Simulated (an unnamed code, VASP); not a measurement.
# ZnSn: RPBE and r²SCAN

The system is a crystal of composition ZnSn. A relaxation of cell and atoms at the r²SCAN level (2 atoms, 6×6×6 k mesh) took 13 s in the unnamed code, on 1 thread of an Arm Neoverse V2.

Starting cell: 2 atoms, space group Pm-3m, edges of 3.045 Å, angles of 90°, 14.11 Å³ per atom. Relaxation of cell and atoms, run with the unnamed code. Settings: plane waves to 500 eV with PAW; a 6×6×6 k mesh; no spin polarisation. r²SCAN took 13 s on 1 thread of an Arm Neoverse V2. Result: relaxed volume 21.10 Å³/atom, no gap.

Starting cell: 2 atoms, space group Pm-3m, edges of 3.557 Å, angles of 90°, 22.51 Å³ per atom. Relaxation of cell and atoms, computed with VASP 6.6.1. Settings: plane waves to 500 eV with PAW (Sn_d, Zn); a 5×5×5 k mesh; no spin polarisation. RPBE result: relaxed volume 22.88 Å³/atom, no gap.

The r²SCAN run was launched with `dft run input.yaml --threads 1 --pin off --max-ram 2560MiB --backend cpu --events-out ev --progress --plain --runs-dir out`.

Each time is the wall time of a single run on a host shared with other jobs, which makes it rough. The times of the unnamed code are those of a development build of December 2026. Results belong to these settings; their convergence is not shown here.
